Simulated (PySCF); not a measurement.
# How long does CAM-B3LYP take for HfH2OCl3?

HfH2OCl3 has 7 atoms, and is taken here with a charge of +1 and with spin multiplicity 1. A run at the CAM-B3LYP level (110 basis functions) finished in 7.7 s in PySCF, on 2 threads of an Arm Neoverse V1, building on an earlier run. Every run below took under ten seconds.

Neighbour distances: Hf–Cl 2.29 Å, Hf–O 2.19 Å, O–H 0.97 Å. Single points with forces, computed with PySCF 2.14.0. Settings: Hf def2-SVP with ECP60, Cl def2-SVP, O def2-SVP, H def2-SVP (110 functions); density fitting; started from an earlier run. Each one ran with 2 threads of an Arm Neoverse V1.
- M06-L: 7.9 s; energy −1504.59620 hartree, HOMO–LUMO gap 5.15 eV
- CAM-B3LYP: 7.7 s; energy −1504.52306 hartree, HOMO–LUMO gap 9.20 eV

No cost ratio is given, because of a start from an earlier run.

The CAM-B3LYP run was launched with `OMP_NUM_THREADS=2 python run.py`.

Times are wall-clock times, each measured once on a host shared with other jobs, which makes it rough. Results belong to these settings; their convergence is not shown here.
